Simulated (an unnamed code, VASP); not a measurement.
# What PBE and HSE06 cost for Sn3GeSe4

The system is a crystal of composition Sn3GeSe4. A run at the HSE06 level (8 atoms, 4×4×4 k mesh) needed 91 s in the unnamed code, on one NVIDIA H100 GPU and 2 threads of an AMD EPYC 7R13 (Zen 3).

Cell: 8 atoms, space group Pm-3m, edges of 5.920 Å, angles of 90°, 25.94 Å³ per atom. Single points with forces, stress and bands on a path, computed with the unnamed code. Settings: a 4×4×4 k mesh; no spin polarisation.

| Method | Basis | Gap (eV) | Pressure (GPa) | Wall time | Hardware |
| --- | --- | --- | --- | --- | --- |
| PBE | PAW, 420 eV | none | 1.1 | 9.4 s | 2 threads, AMD EPYC 7R13 (Zen 3) |
| r²SCAN | PAW, 500 eV | none | 0.0 | 9.0 s | 2 threads, AMD EPYC 7R13 (Zen 3) |
| HSE06 | PAW, 420 eV | none | −0.1 | 91 s | 1 × NVIDIA H100 + 2 threads, AMD EPYC 7R13 (Zen 3) |

No ratio to PBE is drawn for r²SCAN or HSE06, since the runs differ in hardware or settings.

Starting cell: 8 atoms, space group Pm-3m, edges of 5.962 Å, angles of 90°, 26.49 Å³ per atom. Relaxation of cell and atoms, computed with VASP 6.6.1. Settings: plane waves to 550 eV with PAW (Ge_d, Se, Sn_d); a 4×4×4 k mesh; no spin polarisation. r²SCAN result: relaxed volume 25.92 Å³/atom, gap 0.12 eV.

Each step of the r²SCAN (VASP) run was launched with `mpirun -np 1 vasp_std > vasp.out`.

Each time is the wall time of a single run on a shared host, where other jobs can slow it. Other jobs may have used the GPU too. The unnamed code was a development build of December 2026, and later builds may differ in speed. Gaps are read on the k mesh, which can miss the band edges. The results hold for the settings shown, and need not be converged.
